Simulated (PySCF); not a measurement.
What CAM-B3LYP and PBE0 cost for C5H14GaN

C5H14GaN (SMILES C[N+]1(C)CC[CH2][GaH2-]1) has 21 atoms, and is taken here as neutral and with spin multiplicity 1. An NMR calculation at the PBE0/pcSseg-1 level (213 basis functions) took 1.9 min in PySCF, on 1 thread of an Intel Xeon at 2.5 GHz. Every run below took under five minutes.

Neighbour distances include: Ga–N 2.18 Å, Ga–C 2.01 Å, C–N 1.46 to 1.48 Å, C–C 1.52 to 1.53 Å. TDDFT calculation with polarisability, run with PySCF 2.14.0 (with in-house routines). Settings: def2-SVPD (270 functions); density fitting; continuum solvent, dichloromethane. CAM-B3LYP (6 singlets) took 3.2 min on 1 thread of an Intel Xeon at 2.5 GHz. Result: lowest singlet excitation 6.35 eV, HOMO–LUMO gap 9.26 eV.

The geometry is the same as above. NMR calculation, run with PySCF 2.14.0 (with in-house routines). Settings: pcSseg-1 (213 functions); density fitting; continuum solvent, methanol. PBE0 took 1.9 min on 1 thread of an Intel Xeon at 2.5 GHz. Result: mean C shielding 145.4 ppm, mean H shielding 28.99 ppm, HOMO–LUMO gap 7.69 eV.

Each time is the wall time of a single run on a host shared with other jobs, which makes it rough. Results belong to these settings; their convergence is not shown here.
